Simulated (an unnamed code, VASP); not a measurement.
# CdGeAs2: results and run times by method

The system is a crystal of composition CdGeAs2. A relaxation of cell and atoms at the r²SCAN+rVV10 level (4 atoms, 8×8×8 k mesh) took 1.7 h in VASP, with 1 MPI rank on an AMD EPYC (Zen 5).

Starting cell: 4 atoms, space group R-3m, edges of 7.044 Å, angles of 30.7°, 20.19 Å³ per atom. Relaxation of cell and atoms, computed with VASP 6.6.1. Settings: plane waves to 550 eV with PAW (As, Cd, Ge_d); an 8×8×8 k mesh; no spin polarisation. r²SCAN+rVV10 took 1.7 h with 1 MPI rank on an AMD EPYC (Zen 5). Result: relaxed volume 20.47 Å³/atom, no gap.

The time of r²SCAN+rVV10 includes a first relaxation with PBE, which took 26 min.

Starting cell: 4 atoms, space group R-3m, edges of 7.246 Å, angles of 33.1°, 25.30 Å³ per atom. Relaxation of cell and atoms, run with the unnamed code. Settings: plane waves to 420 eV with PAW; a 6×6×6 k mesh; no spin polarisation; PBEsol. Result: relaxed volume 20.19 Å³/atom, no gap.

Each step of the r²SCAN+rVV10 run was launched with `mpirun -np 1 vasp_std > vasp.out`.

Times are wall-clock times, each measured once on a host shared with other jobs, which makes it rough. Results belong to these settings; their convergence is not shown here.
